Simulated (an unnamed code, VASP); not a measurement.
# Timings for TlAsF4: PBEsol and r²SCAN

The system is a crystal of composition TlAsF4. A relaxation of cell and atoms at the r²SCAN+rVV10 level (6 atoms, 6×6×6 k mesh) took 22 s in the unnamed code, on 2 threads of an AMD EPYC 7R13 (Zen 3).

Starting cell: 6 atoms, space group F-43m, edges of 4.707 Å, angles of 60°, 12.29 Å³ per atom. Relaxation of cell and atoms, run with the unnamed code. Settings: plane waves to 500 eV with PAW; a 6×6×6 k mesh; no spin polarisation. r²SCAN+rVV10 took 22 s on 2 threads of an AMD EPYC 7R13 (Zen 3). Result: relaxed volume 12.26 Å³/atom, gap 0.14 eV.

The cell is the same as at the start above. Single point with forces and stress, computed with VASP 6.6.1. Settings: plane waves to 600 eV with PAW (As, F, Tl_d); a 6×6×6 k mesh; no spin polarisation; PBEsol. Result: gap 0.06 eV, pressure −0.3 GPa.

The r²SCAN+rVV10 run was launched with `dft run input.yaml --threads 2 --pin off --max-ram 20275MiB --backend cpu --events-out ev --progress --plain --runs-dir out`.

Times are wall-clock times, each measured once on a host shared with other jobs, which makes it rough. The times of the unnamed code are those of a development build of December 2026. Gaps are read on the k mesh, which can miss the band edges. Results belong to these settings; their convergence is not shown here.
